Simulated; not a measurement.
# What PBE and r²SCAN cost for SmI2

The system is a crystal of composition SmI2. A run at the r²SCAN level (3 atoms, 8×8×8 k mesh) finished in 38 s, on 2 threads of an Arm Neoverse V2. Every run below took under a minute.

Cell: 3 atoms, space group Fm-3m, edges of 5.639 Å, angles of 60°, 42.25 Å³ per atom. Single points with forces, stress and populations, run with an electronic-structure code. Settings: an 8×8×8 k mesh; spin-polarised. Each one ran with 2 threads of an Arm Neoverse V2.
- PBE (plane waves to 420 eV with PAW): 19 s; gap 0.13 eV, pressure 0.0 GPa, net moment 6.00 μB
- r²SCAN (plane waves to 500 eV with PAW; also fields on a grid): 38 s; gap 0.46 eV, pressure −0.1 GPa, net moment 6.00 μB

No ratio is drawn from the two times, since the runs differ in settings.

The r²SCAN run was launched with `dft run input.yaml --threads 2 --pin off --max-ram 2662MiB --backend cpu --events-out ev --progress --plain --runs-dir out`.

Times are wall-clock times, each measured once on a host shared with other jobs, which makes it rough. The times of the program are those of a development build of December 2026. With spin, its times can include a search for a lower state. Gaps are read on the k mesh, which can miss the band edges. Some runs may not have reached the lowest state. The results hold for the settings shown, and need not be converged.
